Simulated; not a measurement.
C3H11N2Si: results and run times by method

C3H11N2Si has 17 atoms, and is taken here as neutral and with spin multiplicity 2. A run at the CCSD(T)/def2-SVP level (143 basis functions) finished in 59 s, on 8 threads of an Arm Neoverse V2.

Neighbour distances: Si–N 1.73 to 1.75 Å, C–N 1.42 to 1.44 Å, Si–H 1.50 to 1.51 Å, C–H 1.10 to 1.11 Å. Single points, run with an electronic-structure code. Settings: def2-SVP (143 functions); unrestricted. Hardware for each run: 8 threads of an Arm Neoverse V2.

Method   Energy (hartree)  Correlation energy (hartree)  Wall time  Notes
PBE      −519.16665        –                             2.1 s
SVWN5    −516.42280        –                             1.2 s
r²SCAN   −519.46228        –                             4.5 s
HF       −517.55654        –                             2.1 s
B3LYP    −519.65247        –                             2.4 s
PBE0-D4  −519.24333        –                             2.5 s
ωB97M-V  −519.47756        –                             9.9 s
B2PLYP   −519.23543        –                             3.0 s      10 frozen orbitals
MP2      −518.38667        −0.83013                      1.7 s      10 frozen orbitals
RPA@PBE  −518.91996        −1.42712                      4.2 s      10 frozen orbitals
CCSD(T)  −518.49599        −0.93945                      59 s       10 frozen orbitals

No ratio to PBE is drawn for the higher levels, because of different settings or searches for a lower state. MP2 gives 88 % of the correlation energy of CCSD(T).

The CCSD(T) run was launched with:
    dft run in.yaml --threads 8 --pin off --max-ram 17400MiB --events-out events.jsonl --progress --plain --runs-dir runs

Each time is the wall time of a single run on a shared host, where other jobs can slow it. The times of the program are those of a development build of December 2026. Unless noted, its times include a search for a lower state from other starts. Results belong to these settings; their convergence is not shown here.
